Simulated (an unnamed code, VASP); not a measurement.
# What r²SCAN cost for CaHBr

The system is a crystal of composition CaHBr. A relaxation of cell and atoms at the r²SCAN+rVV10 level (6 atoms, 6×4×4 k mesh) needed 85 min in VASP, with 1 MPI rank on an AMD EPYC (Zen 5).

Starting cell: 6 atoms, space group Pmmn, edges of 3.870, 5.463 and 6.471 Å, angles of 90°, 22.80 Å³ per atom. Relaxation of cell and atoms, computed with VASP 6.6.1. Settings: plane waves to 550 eV with PAW (Br, Ca_sv, H); a 6×4×4 k mesh; no spin polarisation. r²SCAN+rVV10 took 85 min with 1 MPI rank on an AMD EPYC (Zen 5). Result: relaxed volume 23.57 Å³/atom, gap 4.24 eV.

The time of r²SCAN+rVV10 includes a first relaxation with PBE, which took 18 min.

Starting cell: 6 atoms, space group Pmmn, edges of 3.474, 4.003 and 8.766 Å, angles of 90°, 20.32 Å³ per atom. Relaxation of cell and atoms, computed with the unnamed code. Settings: plane waves to 420 eV with PAW; a 6×6×4 k mesh; no spin polarisation; PBEsol. Result: relaxed volume 22.80 Å³/atom, gap 3.61 eV.

Each step of the r²SCAN+rVV10 run was launched with `mpirun -np 1 vasp_std > vasp.out`.

Each time is the wall time of a single run on a host shared with other jobs, which makes it rough. The unnamed code was a development build of December 2026. Gaps are read on the k mesh, which can miss the band edges. Results belong to these settings; their convergence is not shown here.
